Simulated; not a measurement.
# How long does r²SCAN take for AlOCl2?

AlOCl2 has 4 atoms, and is taken here with a charge of −1 and with spin multiplicity 1. A run at the r²SCAN-D4/def2-SVPD level (101 basis functions) needed 0.98 s, on 1 thread of an AMD EPYC 9B45 (Zen 5).

Neighbour distances: Al–Cl 2.02 Å, Al–O 1.58 Å. No bond of normal length joins AlOCl and Cl, which come within 2.77 Å. Single points, computed with an electronic-structure code. Each one ran with 1 thread of an AMD EPYC 9B45 (Zen 5).
- r²SCAN-D4 (def2-SVPD, 101 functions; no search from other starts): 0.98 s; energy −1237.66570 hartree
- HF (STO-3G, 32 functions): 0.08 s; energy −1221.89311 hartree

No ratio is drawn from the two times, since the runs differ in settings.

The r²SCAN-D4/def2-SVPD run was launched with `dft run input.yaml --threads 1 --pin off --max-ram 2610MiB --events-out events.jsonl --progress --plain --runs-dir runs`.

Times are wall-clock times, each measured once on a host shared with other jobs, which makes it rough. The program was a development build of December 2026, and later builds may differ in speed. Unless noted, its times include a search for a lower state from other starts. Results belong to these settings; their convergence is not shown here.
